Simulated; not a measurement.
C2H4FGeNO: results and run times by method

C2H4FGeNO has 10 atoms, and is taken here as neutral and with spin multiplicity 1. A run at the CCSD(T)/def2-TZVPP level (259 basis functions) finished in 6.2 min, on 4 threads of an Arm Neoverse V1. Every run below took under ten minutes.

Neighbour distances include: Ge–O 1.76 Å, Ge–N 1.90 Å, Ge–C 1.93 to 2.35 Å, C–F 1.33 Å. Single points, computed with an electronic-structure code. Hardware for each run: 4 threads of an Arm Neoverse V1.

Method     Basis                       Energy (hartree)  Correlation energy (hartree)  HOMO–LUMO gap (eV)  Dipole (D)  Wall time  Notes
LDA        def2-TZVPP (259 functions)  −2380.06711       –                             3.74                –           1.5 s
revPBE-D4  def2-TZVPP (259 functions)  −2385.30987       –                             3.85                –           2.3 s
B97M-V     def2-TZVPP (259 functions)  −2385.08714       –                             4.35                –           11 s
r²SCAN-D4  def2-TZVPP (259 functions)  −2385.38202       –                             4.29                2.98        6.0 s      also forces
HSE06-D4   def2-TZVPP (259 functions)  −2384.94246       –                             5.19                –           4.2 s
LC-ωPBE    def2-TZVPP (259 functions)  −2385.07741       –                             10.85               –           3.2 s
PBE0-D4    def2-TZVPP (259 functions)  −2384.95624       –                             5.97                –           3.7 s
PBE-QIDH   def2-TZVPP (259 functions)  −2384.57855       –                             –                   –           7.5 s      14 frozen orbitals
MP2        def2-QZVPP (494 functions)  −2383.92725       −1.59707                      –                   –           30 s       14 frozen orbitals
RPA@PBE    def2-TZVPP (259 functions)  −2384.10977       −1.92584                      –                   –           7.0 s      14 frozen orbitals
CCSD(T)    def2-TZVPP (259 functions)  −2383.59472       −1.32042                      –                   –           6.2 min    14 frozen orbitals

At the same numerical settings on the same kind of machine, PBE-QIDH/def2-TZVPP took about 5.0 times as long as LDA/def2-TZVPP, RPA@PBE/def2-TZVPP about 4.7 times and CCSD(T)/def2-TZVPP about 250 times. No ratio to LDA/def2-TZVPP is drawn for r²SCAN-D4/def2-TZVPP or MP2/def2-QZVPP, since the runs differ in settings.

The CCSD(T)/def2-TZVPP run was launched with:
    dft run in.yaml --threads 4 --pin off --events-out ev --progress --plain --max-ram 10444MiB

Times are wall-clock times, each measured once on a shared host, where other jobs can slow it. The times of the program are those of a development build of December 2026. Unless noted, its times include a search for a lower state from other starts. Results belong to these settings; their convergence is not shown here.
